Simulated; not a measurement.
# The cost of calculations on KNHOF

KNHOF (SMILES N=O.[F][K]) has 5 atoms, and is taken here as neutral and with spin multiplicity 1. A run at the CCSD(T)/aug-pcseg-1 level (111 basis functions) took 30 s, on 1 thread of an Intel Xeon at 2.5 GHz (Skylake/Cascade Lake). Every run below took under a minute.

Neighbour distances: K–F 2.19 Å, N–O 1.20 Å, N–H 1.06 Å. No bond of normal length joins KF and NHO, which come within 2.71 Å. Single points, computed with an electronic-structure code. Each run used 1 thread of an Intel Xeon at 2.5 GHz (Skylake/Cascade Lake).

| Method | Basis | Energy (hartree) | Correlation energy (hartree) | Wall time | Notes |
| --- | --- | --- | --- | --- | --- |
| BLYP | aug-pcseg-1 (111 functions) | −830.18540 | – | 7.5 s |  |
| PBE | aug-pcseg-1 (111 functions) | −829.75585 | – | 6.9 s |  |
| B97M-V | aug-pcseg-1 (111 functions) | −829.93778 | – | 20 s |  |
| HF | def2-TZVP (132 functions) | −828.50402 | – | 3.3 s |  |
| B3LYP | aug-pcseg-1 (111 functions) | −830.21123 | – | 8.4 s |  |
| LC-ωPBE | aug-pcseg-1 (111 functions) | −829.91915 | – | 7.2 s |  |
| ωB97M-V | aug-pcseg-1 (111 functions) | −830.09377 | – | 28 s |  |
| B2PLYP | aug-pcseg-1 (111 functions) | −829.84345 | – | 12 s | 8 frozen orbitals |
| MP2 | aug-pcseg-1 (111 functions) | −828.98237 | −0.70143 | 6.0 s | 8 frozen orbitals |
| RPA@PBE | aug-pcseg-1 (111 functions) | −829.28779 | −1.04891 | 20 s | 8 frozen orbitals |
| CCSD(T) | aug-pcseg-1 (111 functions) | −829.02355 | −0.74261 | 30 s | 8 frozen orbitals |

With matching settings and hardware, ωB97M-V/aug-pcseg-1 took about 1.4 times as long as B97M-V/aug-pcseg-1, and B2PLYP/aug-pcseg-1 about 0.63 times. A ratio under one can come from fewer iterations or a quieter host. No ratio to B97M-V/aug-pcseg-1 is drawn for MP2/aug-pcseg-1, RPA@PBE/aug-pcseg-1 or CCSD(T)/aug-pcseg-1, because of different settings or searches for a lower state. MP2/aug-pcseg-1 gives 94 % of the correlation energy of CCSD(T)/aug-pcseg-1.

The CCSD(T)/aug-pcseg-1 run was launched with `dft run molecule.yaml --threads 1 --pin off --max-ram 2610MiB --events-out events.jsonl --progress --plain --runs-dir runs`.

Times are wall-clock times, each measured once on a host shared with other jobs, which makes it rough. The program was a development build of December 2026, and later builds may differ in speed. Unless noted, its times include a search for a lower state from other starts. The results hold for the settings shown, and need not be converged.
